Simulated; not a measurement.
The cost of calculations on C15H7N5S5

C15H7N5S5 has 32 atoms, and is taken here with a charge of −1 and with spin multiplicity 2. A run at the PBE0-D4/def2-TZVP level (847 basis functions) took 8.6 s, on one NVIDIA H100 GPU and 2 threads of an AMD EPYC 7R13 (Zen 3). Every run below took under ten seconds.

Neighbour distances: C–S 1.72 to 1.76 Å, C–N 1.30 to 1.36 Å, C–C 1.38 to 1.44 Å, C–H 1.09 Å. Single points, run with an electronic-structure code. Settings: def2-TZVP (847 functions); unrestricted; no search from other starts; density fitting. Hardware for each run: one NVIDIA H100 GPU and 2 threads of an AMD EPYC 7R13 (Zen 3).

Method   Energy (hartree)  Wall time  Notes
PBE-D4   −2839.20884       6.0 s      started from an earlier run
PBE0-D4  −2839.35395       8.6 s

No ratio is drawn from the two times, since the runs differ in settings.

The PBE0-D4 run was launched with:
    dft run in.yaml --threads 2 --pin off --events-out ev --progress --plain --max-ram 22528MiB --backend cuda --devices 0, --max-vram 18GiB

Times are wall-clock times, each measured once on a shared host, where other jobs can slow it. Other jobs may have used the GPU too. The program was a development build of December 2026, and later builds may differ in speed. The results hold for the settings shown, and need not be converged.
